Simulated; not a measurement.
# How long does CCSD(T) take for C4H6B2N2?

C4H6B2N2 (SMILES Bc1cnc(B)cn1) has 14 atoms, and is taken here as neutral and with spin multiplicity 1. A run at the CCSD(T)/def2-SVP level (142 basis functions) finished in 18 s, on 2 threads of an Intel Xeon 6975P-C (Granite Rapids). Every run below took under a minute.

Neighbour distances include: C–N 1.32 to 1.35 Å, C–C 1.41 Å, B–C 1.56 Å, C–H 1.10 Å. Single points, computed with an electronic-structure code. Each run used 2 threads of an Intel Xeon 6975P-C (Granite Rapids).
- MP2 (def2-TZVPP, 332 functions; 8 frozen orbitals): 13 s; energy −314.49342 hartree, correlation energy −1.19992 hartree
- CCSD(T) (def2-SVP, 142 functions; 8 frozen orbitals): 18 s; energy −314.02407 hartree, correlation energy −1.07859 hartree

No ratio is drawn from the two times, since the runs differ in settings.

Another geometry was used too. Neighbour distances include: C–N 1.32 to 1.34 Å, C–C 1.41 Å, B–C 1.56 Å, C–H 1.08 Å. Single point, run with an electronic-structure code. Settings: def2-SVP (142 functions); no search from other starts. r²SCAN-D4 took 1.7 s on 2 threads of an Intel Xeon 6975P-C (Granite Rapids). Result: energy −314.74418 hartree, HOMO–LUMO gap 1.71 eV.

The CCSD(T)/def2-SVP run was launched with `dft run input.yaml --threads 2 --pin off --max-ram 5220MiB --events-out events.jsonl --progress --plain --runs-dir runs`.

Times are wall-clock times, each measured once on a shared host, where other jobs can slow it. The program was a development build of December 2026, and later builds may differ in speed. Unless noted, its times include a search for a lower state from other starts. Results belong to these settings; their convergence is not shown here.
